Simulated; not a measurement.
# How long does r²SCAN take for ScGa3P4?

The system is a crystal of composition ScGa3P4. A relaxation of cell and atoms at the r²SCAN+rVV10 level (8 atoms, 8×8×8 k mesh) finished in 56 s, on 4 threads of an Intel Xeon 6975P-C (Granite Rapids). Every run below took under a minute.

Starting cell: 8 atoms, space group R3m, edges of 13.259 Å, angles of 16.9°, 21.36 Å³ per atom. Relaxation of cell and atoms, computed with an electronic-structure code. Settings: plane waves to 500 eV with PAW; an 8×8×8 k mesh; no spin polarisation. r²SCAN+rVV10 took 56 s on 4 threads of an Intel Xeon 6975P-C (Granite Rapids). Result: relaxed volume 21.44 Å³/atom, gap 1.28 eV.

Starting cell: 8 atoms, space group R3m, edges of 13.324 Å, angles of 17.3°, 22.76 Å³ per atom. Relaxation of cell and atoms, run with an electronic-structure code. Settings: plane waves to 420 eV with PAW; a 6×6×6 k mesh; no spin polarisation. PBEsol took 23 s on 4 threads of an Intel Xeon 6975P-C (Granite Rapids). Result: relaxed volume 21.36 Å³/atom, gap 0.96 eV.

The r²SCAN+rVV10 run was launched with `dft run input.yaml --threads 4 --pin off --max-ram 4608MiB --backend cpu --events-out ev --progress --plain --runs-dir out`.

Times are wall-clock times, each measured once on a host shared with other jobs, which makes it rough. The program was a development build of December 2026, and later builds may differ in speed. Gaps are read on the k mesh, which can miss the band edges. Results belong to these settings; their convergence is not shown here.
